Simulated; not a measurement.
# Timings for CH6NSi: PBE, CCSD(T) and more

CH6NSi has 9 atoms, and is taken here with a charge of −1 and with spin multiplicity 1. A run at the CCSD(T)/def2-TZVPPD level (224 basis functions) needed 67 s, on 2 threads of an Intel Xeon Platinum 8488C (Sapphire Rapids). Every run below took under five minutes.

Neighbour distances: Si–C 1.76 Å, Si–H 1.56 Å, N–H 1.02 to 1.03 Å, C–H 1.09 Å. No bond of normal length joins CH3Si and NH3, which come within 2.47 Å. Single points, computed with an electronic-structure code. Settings: def2-TZVPPD (224 functions). Each run used 2 threads of an Intel Xeon Platinum 8488C (Sapphire Rapids).
- PBE-D4: 1.9 s; energy −385.70815 hartree
- r²SCAN-D4: 3.8 s; energy −385.89064 hartree
- B3LYP-D4: 4.3 s; energy −386.01979 hartree
- PBE0-D4: 3.9 s; energy −385.74001 hartree, HOMO–LUMO gap 4.41 eV
- ωB97M-V: 9.5 s; energy −385.90088 hartree
- CCSD(T) (7 frozen orbitals): 67 s; energy −385.33725 hartree, correlation energy −0.61142 hartree

On like hardware and at like settings, r²SCAN-D4 took about 2.0 times as long as PBE-D4, ωB97M-V about 5.0 times and CCSD(T) about 35 times.

The CCSD(T) run was launched with `dft run in.yaml --threads 2 --pin off --events-out ev --progress --plain --max-ram 4352MiB`.

Times are wall-clock times, each measured once on a shared host, where other jobs can slow it. The program was a development build of December 2026, and later builds may differ in speed. Unless noted, its times include a search for a lower state from other starts. Results belong to these settings; their convergence is not shown here.
